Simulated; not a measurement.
# How long does CCSD(T) take for C5H8OS?

C5H8OS (SMILES O=CC1CC(S)C1) has 15 atoms, and is taken here as neutral and with spin multiplicity 1. A run at the CCSD(T)/def2-SVP level (142 basis functions) took 51 s, on 2 threads of an Arm Neoverse V2.

Neighbour distances include: C–S 1.80 Å, C–O 1.20 Å, C–C 1.50 to 1.56 Å, S–H 1.35 Å. Single points, computed with an electronic-structure code. Each run used 2 threads of an Arm Neoverse V2.

| Method | Basis | Energy (hartree) | Correlation energy (hartree) | Wall time | Notes |
| --- | --- | --- | --- | --- | --- |
| MP2 | def2-TZVPP (340 functions) | −667.70065 | −1.23578 | 17 s | 11 frozen orbitals |
| CCSD(T) | def2-SVP (142 functions) | −667.12065 | −1.09731 | 51 s | 11 frozen orbitals |

No cost ratio is given, since the runs differ in settings.

Another geometry was used too. Neighbour distances include: C–S 1.82 Å, C–O 1.20 Å, C–C 1.50 to 1.55 Å, S–H 1.33 Å. Single point, run with an electronic-structure code. Settings: def2-SVP (142 functions); no search from other starts. r²SCAN-D4 took 3.9 s on 2 threads of an Arm Neoverse V2. Result: energy −668.21487 hartree, HOMO–LUMO gap 3.79 eV.

The CCSD(T)/def2-SVP run was launched with `dft run input.yaml --threads 2 --pin off --max-ram 5220MiB --events-out events.jsonl --progress --plain --runs-dir runs`.

Each time is the wall time of a single run on a shared host, where other jobs can slow it. The program was a development build of December 2026, and later builds may differ in speed. Unless noted, its times include a search for a lower state from other starts. Results belong to these settings; their convergence is not shown here.
